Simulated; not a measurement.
InH12O6: results and run times by method

InH12O6 has 19 atoms, and is taken here with a charge of +2 and with spin multiplicity 2. A run at the PBE0-D4/def2-TZVP level (308 basis functions) needed 8.0 s, on 4 threads of an Intel Xeon 6975P-C (Granite Rapids). Every run below took under a minute.

Neighbour distances: In–O 2.22 Å, O–H 0.99 Å. Single points, run with an electronic-structure code. Settings: def2-TZVP (308 functions); unrestricted; no search from other starts; core potential. Each one ran with 4 threads of an Intel Xeon 6975P-C (Granite Rapids).

Method   Energy (hartree)  Wall time  Notes
PBE-D4   −647.89532        3.9 s      started from an earlier run
PBE0-D4  −647.89262        8.0 s
ωB97M-V  −648.15573        18 s       started from an earlier run

No ratio to PBE-D4 is drawn for PBE0-D4 or ωB97M-V, because of different settings or a start from an earlier run.

The PBE0-D4 run was launched with:
    dft run in.yaml --threads 4 --pin off --events-out ev --progress --plain --max-ram 8704MiB

Times are wall-clock times, each measured once on a host shared with other jobs, which makes it rough. The times of the program are those of a development build of December 2026. Results belong to these settings; their convergence is not shown here.
